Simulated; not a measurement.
# C3H4N at 6 levels of theory: results, times and hardware

C3H4N (SMILES [CH+]=C=NC) has 8 atoms, and is taken here with a charge of +1 and with spin multiplicity 1. A run at the CCSD(T)/def2-TZVPP level (180 basis functions) took 43 s, on 2 threads of an Arm Neoverse V2.

Neighbour distances: C–N 1.24 to 1.40 Å, C–C 1.24 Å, C–H 1.07 to 1.11 Å. Single points, run with an electronic-structure code. Settings: def2-TZVPP (180 functions). Each one ran with 2 threads of an Arm Neoverse V2.

| Method | Energy (hartree) | Correlation energy (hartree) | HOMO–LUMO gap (eV) | Wall time | Notes |
| --- | --- | --- | --- | --- | --- |
| PBE-D4 | −170.87744 | – | – | 1.6 s |  |
| r²SCAN-D4 | −170.98504 | – | – | 3.5 s |  |
| B3LYP-D4 | −171.09815 | – | – | 2.4 s |  |
| PBE0-D4 | −170.87582 | – | 2.77 | 2.2 s |  |
| ωB97M-V | −171.00874 | – | – | 8.5 s |  |
| CCSD(T) | −170.71140 | −0.69838 | – | 43 s | 4 frozen orbitals |

On like hardware and at like settings, r²SCAN-D4 took about 2.2 times as long as PBE-D4, ωB97M-V about 5.3 times and CCSD(T) about 26 times.

The CCSD(T) run was launched with `dft run in.yaml --threads 2 --pin off --events-out ev --progress --plain --max-ram 4352MiB`.

Times are wall-clock times, each measured once on a host shared with other jobs, which makes it rough. The times of the program are those of a development build of December 2026. Unless noted, its times include a search for a lower state from other starts. The results hold for the settings shown, and need not be converged.
